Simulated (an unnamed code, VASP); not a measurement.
# Timings for AuSb3: PBE, HSE06 and more

The system is a crystal of composition AuSb3. A run at the HSE06 level (4 atoms, 4×4×4 k mesh) took 31 s in the unnamed code, on 4 threads of an Arm Neoverse N1.

Cell: 4 atoms, space group Im-3m, edges of 5.119 Å, angles of 109.5°, 25.82 Å³ per atom. Single points, computed with the unnamed code. Settings: no spin polarisation.
- PBE (plane waves to 420 eV with PAW; 4×4×4 mesh; also forces and stress): 1.4 s on 4 threads of an Arm Neoverse N1; no gap, pressure 1.6 GPa
- r²SCAN (plane waves to 500 eV with PAW; 6×6×6 mesh; also bands on a path and Wannier functions): 6.7 s on 4 threads of an Arm Neoverse V1; no gap
- HSE06 (plane waves to 420 eV with PAW; 4×4×4 mesh; also forces and stress): 31 s on 4 threads of an Arm Neoverse N1; no gap, pressure −1.0 GPa

On like hardware and at like settings, HSE06 took about 23 times as long as PBE. No ratio to PBE is drawn for r²SCAN, since the runs differ in hardware and settings.

Starting cell: 4 atoms, space group Im-3m, edges of 5.265 Å, angles of 109.5°, 28.09 Å³ per atom. Relaxations of cell and atoms, run with VASP 6.6.1. Settings: no spin polarisation.
- PBEsol (plane waves to 500 eV with PAW (Au, Sb); 6×6×6 mesh): relaxed volume 25.18 Å³/atom, no gap
- r²SCAN (plane waves to 600 eV with PAW (Au, Sb); 10×10×10 mesh): relaxed volume 25.91 Å³/atom, no gap

The HSE06 run was launched with `dft run input.yaml --threads 4 --pin off --max-ram 3686MiB --backend cpu --events-out ev --progress --plain --runs-dir out`.

Each time is the wall time of a single run on a host shared with other jobs, which makes it rough. The unnamed code was a development build of December 2026, and later builds may differ in speed. Results belong to these settings; their convergence is not shown here.
